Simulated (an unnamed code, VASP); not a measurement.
# Ga3AlAsP3: results and run times by method

The system is a periodic cell of composition Ga3AlAsP3. A run at the HSE06 level (64 atoms, 1×1×1 shifted k mesh) needed 50 s in the unnamed code, on one NVIDIA H100 GPU and 4 threads of an AMD EPYC 7R13 (Zen 3).

Cell: 64 atoms, space group P1, edges of 11.000 Å, angles of 90°, 20.80 Å³ per atom. Single point with forces, populations and analysis of states, computed with the unnamed code. Settings: plane waves to 420 eV with PAW; a 1×1×1 shifted k mesh; no spin polarisation; symmetry off. HSE06 took 50 s on one NVIDIA H100 GPU and 4 threads of an AMD EPYC 7R13 (Zen 3). Result: gap 2.59 eV, largest force 0.090 eV/Å.

The cell is the same as above. Single point with forces and stress, run with VASP 6.6.1. Settings: plane waves to 520 eV with PAW (Al, As, Ga_d, P); a 1×1×1 shifted k mesh; no spin polarisation; symmetry off. PBEsol result: gap 1.76 eV, pressure 0.0 GPa, largest force 0.051 eV/Å.

A busy host probably lengthened the run of PBEsol.

The HSE06 run was launched with `dft run in.yaml --threads 4 --pin off --max-ram 42750MiB --runs-dir r --events-out ev --progress --plain --backend cuda --devices 0, --max-vram 37GiB`.

Each time is the wall time of a single run on a shared host, where other jobs can slow it. Other jobs may have used the GPU too. The unnamed code was a development build of December 2026, and later builds may differ in speed. Gaps are read on the k mesh, which can miss the band edges. Results belong to these settings; their convergence is not shown here.
